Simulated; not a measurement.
# How long does r²SCAN take for Ta4W?

The system is a crystal of composition Ta4W. A run at the r²SCAN level (5 atoms, 12×12×12 k mesh) took 4.6 min, on 1 thread of an Intel Xeon Platinum 8375C (Ice Lake). Every run below took under five minutes.

Cell: 5 atoms, space group R-3m, edges of 5.459 Å, angles of 50.4°, 17.78 Å³ per atom. Single points with forces and stress, run with an electronic-structure code. Settings: no spin polarisation. Each run used 1 thread of an Intel Xeon Platinum 8375C (Ice Lake).
- LDA (plane waves to 420 eV with PAW; 12×12×12 mesh; also bands on a path, DOS, Bader charges and populations): 3.8 min; no gap, pressure −12.2 GPa, largest force 0.035 eV/Å
- PBE (plane waves to 420 eV with PAW; 6×6×6 mesh): 5.7 s; no gap, pressure 0.3 GPa, largest force 0.036 eV/Å
- r²SCAN (plane waves to 500 eV with PAW; 12×12×12 mesh; also bands on a path, DOS, Bader charges and populations): 4.6 min; no gap, pressure −3.1 GPa, largest force 0.104 eV/Å

No ratio to PBE is drawn for r²SCAN, since the runs differ in settings.

The r²SCAN run was launched with `dft run input.yaml --threads 1 --pin off --max-ram 3072MiB --backend cpu --events-out ev --progress --plain --runs-dir out`.

Each time is the wall time of a single run on a shared host, where other jobs can slow it. The times of the program are those of a development build of December 2026. The results hold for the settings shown, and need not be converged.
